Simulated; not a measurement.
# C5H12N2 at 2 levels of theory: results, times and hardware

C5H12N2 (SMILES C=C(CN)N(C)C) has 19 atoms, and is taken here as neutral and with spin multiplicity 1. A run at the r²SCAN-D4/def2-SVP level (158 basis functions) finished in 2.1 s, on 4 threads of an Arm Neoverse V1.

Neighbour distances: C–N 1.38 to 1.46 Å, C–C 1.34 to 1.51 Å, N–H 1.02 Å, C–H 1.07 to 1.10 Å. Single points, run with an electronic-structure code. Each run used 4 threads of an Arm Neoverse V1.

| Method | Basis | Energy (hartree) | Wall time | Notes |
| --- | --- | --- | --- | --- |
| r²SCAN-D4 | def2-SVP (158 functions) | −306.80695 | 2.1 s | no search from other starts |
| HF | STO-3G (47 functions) | −301.43372 | 0.20 s |  |

No cost ratio is given, since the runs differ in settings.

The r²SCAN-D4/def2-SVP run was launched with `dft run input.yaml --threads 4 --pin off --max-ram 7830MiB --events-out events.jsonl --progress --plain --runs-dir runs`.

Each time is the wall time of a single run on a shared host, where other jobs can slow it. The program was a development build of December 2026, and later builds may differ in speed. Unless noted, its times include a search for a lower state from other starts. The results hold for the settings shown, and need not be converged.
